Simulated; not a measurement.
# What PBEsol and r²SCAN cost for BaAl2Te4

The system is a crystal of composition BaAl2Te4. A relaxation of cell and atoms at the r²SCAN+rVV10 level (7 atoms, 4×4×4 k mesh) took 27 s, on 4 threads of an AMD EPYC 9R45 (Zen 5).

Starting cell: 7 atoms, space group I-4, edges of 6.892 Å, angles of 114.3°, 114.3° and 100.2°, 35.31 Å³ per atom. Relaxation of cell and atoms, computed with an electronic-structure code. Settings: plane waves to 500 eV with PAW; a 4×4×4 k mesh; no spin polarisation. r²SCAN+rVV10 took 27 s on 4 threads of an AMD EPYC 9R45 (Zen 5). Result: relaxed volume 36.24 Å³/atom, gap 2.60 eV.

Starting cell: 7 atoms, space group I-4, edges of 7.544 Å, angles of 128.8°, 128.8° and 75.4°, 36.29 Å³ per atom. Relaxation of cell and atoms, run with an electronic-structure code. Settings: plane waves to 420 eV with PAW; a 4×4×4 k mesh; no spin polarisation. PBEsol took 17 s on 4 threads of an AMD EPYC 9R45 (Zen 5). Result: relaxed volume 35.36 Å³/atom, gap 2.16 eV.

The r²SCAN+rVV10 run was launched with `dft run input.yaml --threads 4 --pin off --max-ram 4608MiB --backend cpu --events-out ev --progress --plain --runs-dir out`.

Times are wall-clock times, each measured once on a shared host, where other jobs can slow it. The times of the program are those of a development build of December 2026. Gaps are read on the k mesh, which can miss the band edges. Results belong to these settings; their convergence is not shown here.
